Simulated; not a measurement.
# How long does HSE06 take for Ba5Sr3S8?

The system is a periodic cell of composition Ba5Sr3S8. A run at the HSE06 level (64 atoms, 1×1×1 k mesh) finished in 24 s, on one NVIDIA GB200 GPU and 8 threads of an Arm Neoverse V2.

Cell: 64 atoms, space group P1, edges of 12.410 Å, angles of 90°, 29.86 Å³ per atom. Single point with forces, populations and analysis of states, computed with an electronic-structure code. Settings: plane waves to 420 eV with PAW; a 1×1×1 k mesh; no spin polarisation. HSE06 took 24 s on one NVIDIA GB200 GPU and 8 threads of an Arm Neoverse V2. Result: gap 3.11 eV, largest force 0.043 eV/Å.

Starting cell: 64 atoms, space group P1, edges of 12.389 Å, angles of 90°, 29.71 Å³ per atom. Relaxation of the atoms and part of the cell, run with an electronic-structure code. Further output: populations. Settings: plane waves to 420 eV with PAW; a 1×1×1 shifted k mesh; no spin polarisation; symmetry off. PBEsol took 6.6 s on one NVIDIA GB200 GPU and 8 threads of an Arm Neoverse V2. Result: relaxed volume 29.86 Å³/atom, gap 2.69 eV.

The HSE06 run was launched with `dft run in.yaml --threads 8 --pin off --max-ram 118750MiB --runs-dir r --events-out ev --progress --plain --backend cuda --devices 0, --max-vram 170GiB`.

Each time is the wall time of a single run on a shared host, where other jobs can slow it. Other jobs may have used the GPU too. The program was a development build of December 2026, and later builds may differ in speed. Gaps are read on the k mesh, which can miss the band edges. Results belong to these settings; their convergence is not shown here.
